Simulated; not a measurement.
# What BLYP and CCSD(T) cost for CH5GeIO

CH5GeIO (SMILES C[O][GeH2][I]) has 9 atoms, and is taken here as neutral and with spin multiplicity 1. A run at the CCSD(T)/def2-TZVPP level (230 basis functions) finished in 11 min, on 4 threads of an AMD EPYC 7571.

Neighbour distances include: Ge–I 2.49 Å, Ge–O 1.77 Å, C–O 1.41 Å, Ge–H 1.54 Å. Single points, computed with an electronic-structure code. Settings: core potential. Each one ran with 4 threads of an AMD EPYC 7571.

| Method | Basis | Energy (hartree) | Correlation energy (hartree) | HOMO–LUMO gap (eV) | Dipole (D) | Wall time | Notes |
| --- | --- | --- | --- | --- | --- | --- | --- |
| BLYP-D4 | def2-TZVPP (230 functions) | −2491.11384 | – | 4.60 | – | 5.5 s |  |
| revPBE-D4 | def2-TZVPP (230 functions) | −2490.99890 | – | 4.76 | – | 5.5 s |  |
| B97M-V | def2-TZVPP (230 functions) | −2490.71459 | – | 5.32 | – | 25 s |  |
| r²SCAN-D4 | def2-TZVPP (230 functions) | −2491.18627 | – | 5.27 | 2.20 | 14 s | also forces |
| HF | def2-mTZVPP (140 functions) | −2487.66380 | – | – | – | 11 s |  |
| HSE06-D4 | def2-TZVPP (230 functions) | −2490.75851 | – | 5.97 | – | 11 s |  |
| LC-ωPBE | def2-TZVPP (230 functions) | −2490.83647 | – | 11.45 | – | 9.0 s |  |
| PBE0-D4 | def2-TZVPP (230 functions) | −2490.76582 | – | 6.73 | – | 9.0 s |  |
| B2PLYP | def2-TZVPP (230 functions) | −2490.51649 | – | – | – | 21 s | 15 frozen orbitals |
| MP2 | def2-QZVPP (435 functions) | −2489.44569 | −1.62991 | – | – | 59 s | 15 frozen orbitals |
| RPA@PBE | def2-TZVPP (230 functions) | −2489.38515 | −1.68286 | – | – | 16 s | 15 frozen orbitals |
| CCSD(T) | def2-TZVPP (230 functions) | −2488.95788 | −1.19132 | – | – | 11 min | 15 frozen orbitals |

At the same numerical settings on the same kind of machine, B2PLYP/def2-TZVPP took about 3.8 times as long as BLYP-D4/def2-TZVPP, RPA@PBE/def2-TZVPP about 2.8 times and CCSD(T)/def2-TZVPP about 120 times. No ratio to BLYP-D4/def2-TZVPP is drawn for r²SCAN-D4/def2-TZVPP or MP2/def2-QZVPP, since the runs differ in settings.

The CCSD(T)/def2-TZVPP run was launched with `dft run in.yaml --threads 4 --pin off --events-out ev --progress --plain --max-ram 10444MiB`.

Times are wall-clock times, each measured once on a shared host, where other jobs can slow it. The program was a development build of December 2026, and later builds may differ in speed. Unless noted, its times include a search for a lower state from other starts. The results hold for the settings shown, and need not be converged.
